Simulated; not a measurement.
C3H4Si at 6 levels of theory: results, times and hardware

C3H4Si has 8 atoms, and is taken here as neutral and with spin multiplicity 1. A run at the CCSD(T)/def2-TZVPP level (191 basis functions) finished in 56 s, on 2 threads of an Arm Neoverse V1. Every run below took under a minute.

Neighbour distances: Si–C 1.82 to 2.17 Å, C–C 1.37 to 1.47 Å, C–H 1.08 to 1.09 Å. Single points, run with an electronic-structure code. Settings: def2-TZVPP (191 functions). Each run used 2 threads of an Arm Neoverse V1.

Method     Energy (hartree)  Correlation energy (hartree)  HOMO–LUMO gap (eV)  Wall time  Notes
PBE-D4     −405.88635        –                             –                   2.4 s
r²SCAN-D4  −406.08317        –                             –                   5.0 s
B3LYP-D4   −406.21521        –                             –                   3.4 s
PBE0-D4    −405.92269        –                             4.73                4.1 s
ωB97M-V    −406.11291        –                             –                   11 s
CCSD(T)    −405.47355        −0.64932                      –                   56 s       8 frozen orbitals

With matching settings and hardware, r²SCAN-D4 took about 2.1 times as long as PBE-D4, ωB97M-V about 4.4 times and CCSD(T) about 23 times.

The CCSD(T) run was launched with:
    dft run in.yaml --threads 2 --pin off --events-out ev --progress --plain --max-ram 4352MiB

Each time is the wall time of a single run on a shared host, where other jobs can slow it. The times of the program are those of a development build of December 2026. Unless noted, its times include a search for a lower state from other starts. Results belong to these settings; their convergence is not shown here.
